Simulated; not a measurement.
# How long does CCSD(T) take for C4H5N3S?

C4H5N3S (SMILES C=NC1=NSC(=N)C1) has 13 atoms, and is taken here as neutral and with spin multiplicity 1. A run at the CCSD(T)/def2-SVP level (141 basis functions) finished in 2.3 min, on 2 threads of an AMD EPYC (Zen 3). Every run below took under five minutes.

Neighbour distances include: N–S 1.70 Å, C–S 1.80 Å, C–N 1.26 to 1.39 Å, C–C 1.50 to 1.51 Å. Single points, computed with an electronic-structure code. Each one ran with 2 threads of an AMD EPYC (Zen 3).

| Method | Basis | Energy (hartree) | Correlation energy (hartree) | Wall time | Notes |
| --- | --- | --- | --- | --- | --- |
| MP2 | def2-TZVPP (329 functions) | −716.72674 | −1.39362 | 54 s | 12 frozen orbitals |
| CCSD(T) | def2-SVP (141 functions) | −716.05337 | −1.23002 | 2.3 min | 12 frozen orbitals |

No ratio is drawn from the two times, since the runs differ in settings.

Another geometry was used too. Neighbour distances include: N–S 1.65 Å, C–S 1.81 Å, C–N 1.25 to 1.36 Å, C–C 1.50 Å. Single point, computed with an electronic-structure code. Settings: def2-SVP (141 functions); no search from other starts. r²SCAN-D4 took 8.4 s on 2 threads of an AMD EPYC (Zen 3). Result: energy −717.25534 hartree, HOMO–LUMO gap 3.03 eV.

The CCSD(T)/def2-SVP run was launched with `dft run input.yaml --threads 2 --pin off --max-ram 5220MiB --events-out events.jsonl --progress --plain --runs-dir runs`.

Each time is the wall time of a single run on a host shared with other jobs, which makes it rough. The times of the program are those of a development build of December 2026. Unless noted, its times include a search for a lower state from other starts. Results belong to these settings; their convergence is not shown here.
